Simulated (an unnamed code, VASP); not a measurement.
# How long does r²SCAN take for WMo2S6?

The system is a crystal of composition WMo2S6. A relaxation of cell and atoms at the r²SCAN+rVV10 level (9 atoms, 6×6×4 k mesh) finished in 2.2 min in the unnamed code, on 4 threads of an Intel Xeon at 2.5 GHz (Skylake/Cascade Lake).

Starting cell: 9 atoms, space group P-31m, edges of 5.766, 5.766 and 5.481 Å, angles of 90°, 90° and 120°, 17.53 Å³ per atom. Relaxation of cell and atoms, computed with the unnamed code. Further output: fields on a grid. Settings: plane waves to 500 eV with PAW; a 6×6×4 k mesh; no spin polarisation. r²SCAN+rVV10 took 2.2 min on 4 threads of an Intel Xeon at 2.5 GHz (Skylake/Cascade Lake). Result: relaxed volume 17.84 Å³/atom, no gap.

The cell is the same as at the start above. Single point with forces and stress, run with VASP 6.6.1. Settings: plane waves to 500 eV with PAW (Mo_sv, S, W_sv); a 6×6×4 k mesh; no spin polarisation; PBEsol. Result: no gap, pressure 0.1 GPa, largest force 0.008 eV/Å.

A busy host probably lengthened the run of PBEsol.

The r²SCAN+rVV10 run was launched with `dft run input.yaml --threads 4 --pin off --max-ram 4608MiB --backend cpu --events-out ev --progress --plain --runs-dir out`.

Times are wall-clock times, each measured once on a host shared with other jobs, which makes it rough. The times of the unnamed code are those of a development build of December 2026. The results hold for the settings shown, and need not be converged.
